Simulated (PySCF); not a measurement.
# BCl2: results and run times by method

BCl2 has 3 atoms, and is taken here with a charge of −1 and with spin multiplicity 1. A run at the CCSD(T)/def2-TZVPPD level (139 basis functions) finished in 2.6 min in PySCF, on 1 thread of an Intel Xeon Platinum 8259CL (Cascade Lake). Every run below took under five minutes.

Neighbour distances: B–Cl 1.89 Å. Single points, computed with PySCF 2.14.0. Settings: def2-TZVPPD (139 functions); density fitting. Each one ran with 1 thread of an Intel Xeon Platinum 8259CL (Cascade Lake).

| Method | Energy (hartree) | Correlation energy (hartree) | HOMO–LUMO gap (eV) | Wall time | Notes |
| --- | --- | --- | --- | --- | --- |
| PBE-D4 | −944.92243 | – | 2.05 | 9.0 s |  |
| SVWN5 | −942.09586 | – | 1.91 | 6.9 s |  |
| r²SCAN-D4 | −945.25422 | – | 2.43 | 15 s |  |
| B3LYP-D4 | −945.37236 | – | 3.49 | 7.2 s |  |
| PBE0-D4 | −944.99539 | – | 3.79 | 7.2 s |  |
| ωB97M-V | −945.28118 | – | 6.24 | 41 s |  |
| B2PLYP | −945.04836 | – | – | 7.5 s | 11 frozen orbitals |
| CCSD(T) | −944.29168 | −0.55005 | – | 2.6 min | 11 frozen orbitals |

On like hardware and at like settings, ωB97M-V took about 4.6 times as long as PBE-D4, B2PLYP about 0.83 times and CCSD(T) about 17 times. A ratio under one can come from fewer iterations or a quieter host. The highest filled level lies above zero in at least one run, where the extra charge is then held only by the finite basis.

The CCSD(T) run was launched with `python input.py`.

Each time is the wall time of a single run on a shared host, where other jobs can slow it. Results belong to these settings; their convergence is not shown here.
